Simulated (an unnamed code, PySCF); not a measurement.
Timings for C2H6O2: CCSD(T) and more

C2H6O2 (SMILES CC(O)O) has 10 atoms, and is taken here as neutral and with spin multiplicity 1. A run at the CCSD(T)/def2-TZVPP level (208 basis functions) took 1.7 min in the unnamed code, on 2 threads of an Arm Neoverse V1.

Neighbour distances: C–O 1.40 Å, C–C 1.51 Å, O–H 0.96 Å, C–H 1.09 to 1.10 Å. Single points, computed with the unnamed code. Each run used 2 threads of an Arm Neoverse V1.

Method     Basis                       Energy (hartree)  Correlation energy (hartree)  HOMO–LUMO gap (eV)  Dipole (D)  Wall time  Notes
LDA        def2-TZVPP (208 functions)  −228.54704        –                             6.67                –           1.4 s
revPBE-D4  def2-TZVPP (208 functions)  −230.31680        –                             6.63                –           2.3 s
B97M-V     def2-TZVPP (208 functions)  −230.32519        –                             7.40                –           10 s
r²SCAN-D4  def2-TZVPP (208 functions)  −230.24992        –                             7.79                0.20        5.5 s      also forces
BHLYP-D4   def2-TZVPP (208 functions)  −230.25103        –                             11.49               –           2.9 s
HSE06-D4   def2-TZVPP (208 functions)  −230.10802        –                             8.44                –           3.4 s
PBE0-D4    def2-TZVPP (208 functions)  −230.11998        –                             9.22                –           3.2 s
PBE-QIDH   def2-TZVPP (208 functions)  −230.08587        –                             –                   –           5.5 s      4 frozen orbitals
MP2        def2-QZVPP (408 functions)  −229.96058        −0.89471                      –                   –           23 s       4 frozen orbitals
RPA@PBE    def2-TZVPP (208 functions)  −230.33176        −1.31998                      –                   –           6.0 s      4 frozen orbitals
CCSD(T)    def2-TZVPP (208 functions)  −229.94520        −0.89025                      –                   –           1.7 min    4 frozen orbitals

At the same numerical settings on the same kind of machine, PBE-QIDH/def2-TZVPP took about 4.1 times as long as LDA/def2-TZVPP, RPA@PBE/def2-TZVPP about 4.5 times and CCSD(T)/def2-TZVPP about 74 times. No ratio to LDA/def2-TZVPP is drawn for r²SCAN-D4/def2-TZVPP or MP2/def2-QZVPP, since the runs differ in settings.

Neighbour distances: C–O 1.40 Å, C–C 1.51 Å, O–H 0.96 Å, C–H 1.09 to 1.10 Å. Single points with forces, computed with PySCF 2.14.0. Each run used 1 thread of an Intel Xeon at 2.5 GHz (Skylake/Cascade Lake).

Method  Basis                    Energy (hartree)  Correlation energy (hartree)  HOMO–LUMO gap (eV)  Dipole (D)  Notes
PBE     def2-SVP (86 functions)  −229.82520        –                             6.94                0.26
HF      def2-SVP (86 functions)  −228.78002        –                             17.21               0.20
PBE0    def2-SVP (86 functions)  −229.84265        –                             9.71                0.22
MP2     3-21G (48 functions)     −228.08878        −0.41418                      –                   –           4 frozen orbitals

At the same numerical settings on the same kind of machine, PBE0/def2-SVP took about as long as PBE/def2-SVP. No ratio to PBE/def2-SVP is drawn for MP2/3-21G, since the runs differ in settings.

The CCSD(T)/def2-TZVPP run was launched with:
    dft run in.yaml --threads 2 --pin off --events-out ev --progress --plain --max-ram 4352MiB

Each time is the wall time of a single run on a shared host, where other jobs can slow it. The times of the unnamed code are those of a development build of December 2026. Unless noted, its times include a search for a lower state from other starts. The results hold for the settings shown, and need not be converged.
